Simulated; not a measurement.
# The cost of calculations on C5H7FS2

C5H7FS2 (SMILES CC(=S)C1SCC1F) has 15 atoms, and is taken here as neutral and with spin multiplicity 1. A run at the CCSD(T)/def2-SVP level (155 basis functions) took 48 s, on 4 threads of an Arm Neoverse V1. Every run below took under a minute.

Neighbour distances: C–S 1.63 to 1.88 Å, C–F 1.37 Å, C–C 1.50 to 1.53 Å, C–H 1.10 to 1.11 Å. Single points, computed with an electronic-structure code. Each one ran with 4 threads of an Arm Neoverse V1.

| Method | Basis | Energy (hartree) | Correlation energy (hartree) | Wall time | Notes |
| --- | --- | --- | --- | --- | --- |
| MP2 | def2-TZVPP (368 functions) | −1089.42779 | −1.42161 | 15 s | 16 frozen orbitals |
| CCSD(T) | def2-SVP (155 functions) | −1088.62625 | −1.23659 | 48 s | 16 frozen orbitals |

No ratio is drawn from the two times, since the runs differ in settings.

Another geometry was used too. Neighbour distances: C–S 1.62 to 1.86 Å, C–F 1.37 Å, C–C 1.48 to 1.53 Å, C–H 1.09 to 1.10 Å. Single point, run with an electronic-structure code. Settings: def2-SVP (155 functions); no search from other starts. r²SCAN-D4 took 2.5 s on 4 threads of an Arm Neoverse V1. Result: energy −1090.25113 hartree.

The CCSD(T)/def2-SVP run was launched with `dft run input.yaml --threads 4 --pin off --max-ram 7830MiB --events-out events.jsonl --progress --plain --runs-dir runs`.

Each time is the wall time of a single run on a shared host, where other jobs can slow it. The times of the program are those of a development build of December 2026. Unless noted, its times include a search for a lower state from other starts. The results hold for the settings shown, and need not be converged.
